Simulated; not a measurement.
# Timings for C2H6B2FLi: PBE0, CCSD(T) and more

C2H6B2FLi has 12 atoms, and is taken here as neutral and with spin multiplicity 1. A run at the CCSD(T)/def2-SVP level (109 basis functions) needed 11 s, on 2 threads of an Intel Xeon at 2.7 GHz.

Neighbour distances include: B–F 1.34 Å, B–C 1.49 to 1.57 Å, Li–C 2.06 Å, Li–B 2.11 to 2.12 Å. Single points, run with an electronic-structure code. Each run used 2 threads of an Intel Xeon at 2.7 GHz.

| Method | Basis | Energy (hartree) | Correlation energy (hartree) | HOMO–LUMO gap (eV) | Dipole (D) | Wall time | Notes |
| --- | --- | --- | --- | --- | --- | --- | --- |
| PBE0 | def2-TZVPD (259 functions) | −236.78345 | – | 5.77 | 4.35 | 11 s | also forces |
| MP2 | def2-TZVPP (258 functions) | −236.51197 | −0.84760 | – | – | 6.6 s | 5 frozen orbitals |
| CCSD(T) | def2-SVP (109 functions) | −236.11704 | −0.72257 | – | – | 11 s | 5 frozen orbitals |

No ratio to PBE0/def2-TZVPD is drawn for MP2/def2-TZVPP or CCSD(T)/def2-SVP, since the runs differ in settings.

The CCSD(T)/def2-SVP run was launched with `dft run input.yaml --threads 2 --pin off --max-ram 4350MiB --events-out events.jsonl --progress --plain --runs-dir runs`.

Times are wall-clock times, each measured once on a shared host, where other jobs can slow it. The times of the program are those of a development build of December 2026. Unless noted, its times include a search for a lower state from other starts. The results hold for the settings shown, and need not be converged.
